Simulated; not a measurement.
# What PBE and HSE06 cost for W18NSe35

The system is a supercell of composition W18NSe35 with a charge of +1 per cell. A run at the HSE06 level (54 atoms, 1×1×1 shifted k mesh) took 37 s, on one NVIDIA H100 GPU and 2 threads of an AMD EPYC 7R13 (Zen 3), building on an earlier run. Every run below took under a minute.

Cell: 54 atoms, edges of 9.750, 9.750 and 12.826 Å, angles of 90°, 90° and 120°, 19.55 Å³ per atom. Single points with forces, computed with an electronic-structure code. Settings: a 1×1×1 shifted k mesh; no spin polarisation. Each one ran with one NVIDIA H100 GPU and 2 threads of an AMD EPYC 7R13 (Zen 3).
- PBE (plane waves to 550 eV with PAW (an earlier set)): 5.9 s; gap 0.26 eV, largest force 0.019 eV/Å
- r²SCAN (plane waves to 500 eV with PAW (an earlier set)): 6.9 s; gap 0.30 eV, largest force 0.387 eV/Å
- HSE06 (plane waves to 420 eV with PAW (an earlier set); started from an earlier run; also populations and analysis of states): 37 s; gap 0.59 eV, largest force 0.608 eV/Å

No ratio to PBE is drawn for r²SCAN or HSE06, since the runs differ in settings. At one k point in this cell, the results of HSE06 may be off.

Each time is the wall time of a single run on a shared host, where other jobs can slow it. Other jobs may have used the GPU too. The times of the program are those of a development build of December 2026. Gaps lie between the cell's highest filled and lowest empty level on the k mesh. The 1×1×1 mesh is coarse, and a denser one would cost more. The results hold for the settings shown, and need not be converged.
